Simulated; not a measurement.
# The cost of calculations on CH5Ge2N

CH5Ge2N (SMILES [CH2]1[NH][GeH]=[GeH]1) has 9 atoms, and is taken here as neutral and with spin multiplicity 1. A run at the r²SCAN-D4/def2-SVP level (117 basis functions) needed 4.2 s, on 2 threads of an Intel Xeon at 2.5 GHz (Skylake/Cascade Lake).

Neighbour distances include: Ge–Ge 2.69 Å, Ge–N 1.77 Å, Ge–C 2.05 Å, C–N 1.45 Å. Single points, computed with an electronic-structure code. Each run used 2 threads of an Intel Xeon at 2.5 GHz (Skylake/Cascade Lake).

| Method | Basis | Energy (hartree) | HOMO–LUMO gap (eV) | Wall time | Notes |
| --- | --- | --- | --- | --- | --- |
| r²SCAN-D4 | def2-SVP (117 functions) | −4249.16072 | 2.61 | 4.2 s | no search from other starts |
| HF | STO-3G (51 functions) | −4197.48914 | – | 1.0 s |  |

No cost ratio is given, since the runs differ in settings.

The r²SCAN-D4/def2-SVP run was launched with `dft run input.yaml --threads 2 --pin off --max-ram 4350MiB --events-out events.jsonl --progress --plain --runs-dir runs`.

Times are wall-clock times, each measured once on a host shared with other jobs, which makes it rough. The times of the program are those of a development build of December 2026. Unless noted, its times include a search for a lower state from other starts. Results belong to these settings; their convergence is not shown here.
